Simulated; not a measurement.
# How long does CCSD(T) take for C8H5?

C8H5 has 13 atoms, and is taken here with a charge of +1 and with spin multiplicity 1. A run at the CCSD(T)/def2-SVP level (137 basis functions) took 25 s, on 4 threads of an Arm Neoverse V1, building on an earlier run. Every run below took under a minute.

Neighbour distances: C–C 1.26 to 1.60 Å, C–H 1.09 Å. Single points, run with an electronic-structure code. Settings: no search from other starts; started from an earlier run. Each run used 4 threads of an Arm Neoverse V1.

| Method | Basis | Energy (hartree) | Correlation energy (hartree) | HOMO–LUMO gap (eV) | Wall time | Notes |
| --- | --- | --- | --- | --- | --- | --- |
| BLYP-D4 | def2-TZVP (278 functions) | −307.41563 | – | 2.09 | 3.4 s |  |
| PBE-D4 | def2-TZVP (278 functions) | −307.12485 | – | 2.10 | 3.5 s | also forces |
| r²SCAN-D4 | def2-TZVP (278 functions) | −307.32416 | – | 2.30 | 6.0 s |  |
| HSE06-D4 | def2-TZVP (278 functions) | −307.12111 | – | 3.14 | 4.6 s |  |
| PBE0-D4 | def2-TZVP (278 functions) | −307.13853 | – | 3.91 | 6.0 s |  |
| r²SCANh-D4 | def2-TZVP (278 functions) | −307.30631 | – | 2.99 | 7.5 s |  |
| MP2 | def2-TZVP (278 functions) | −306.70831 | −1.19612 | – | 6.5 s | 8 frozen orbitals |
| CCSD(T) | def2-SVP (137 functions) | −306.27168 | −1.10013 | – | 25 s | 8 frozen orbitals |

No ratio to PBE-D4/def2-TZVP is drawn for the higher levels, since the runs differ in settings.

The CCSD(T)/def2-SVP run was launched with `dft run in.yaml --threads 4 --pin off --events-out ev --progress --plain --max-ram 4787MiB`.

Each time is the wall time of a single run on a shared host, where other jobs can slow it. The times of the program are those of a development build of December 2026. The results hold for the settings shown, and need not be converged.
